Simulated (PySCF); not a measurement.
# How long does B3LYP take for C5H15NSi?

C5H15NSi (SMILES CC(C)(C)[SiH2]CN) has 22 atoms, and is taken here as neutral and with spin multiplicity 1. An NMR calculation at the B3LYP/pcSseg-1 level (201 basis functions) needed 60 s in PySCF, on 1 thread of an Arm Neoverse N1. Every run below took under five minutes.

Neighbour distances include: Si–C 1.90 to 1.91 Å, C–N 1.45 Å, C–C 1.53 Å, Si–H 1.50 Å. NMR calculations, run with PySCF 2.14.0 (with in-house routines). Settings: pcSseg-1 (201 functions); density fitting. Each run used 1 thread of an Arm Neoverse N1.
- B3LYP: 60 s; mean C shielding 151.6 ppm, mean H shielding 29.82 ppm, HOMO–LUMO gap 7.25 eV
- PBE0 (continuum solvent, chloroform): 61 s; mean C shielding 158.1 ppm, mean H shielding 29.66 ppm, HOMO–LUMO gap 7.83 eV

No cost ratio is given, since the runs differ in settings.

Times are wall-clock times, each measured once on a shared host, where other jobs can slow it. The results hold for the settings shown, and need not be converged.
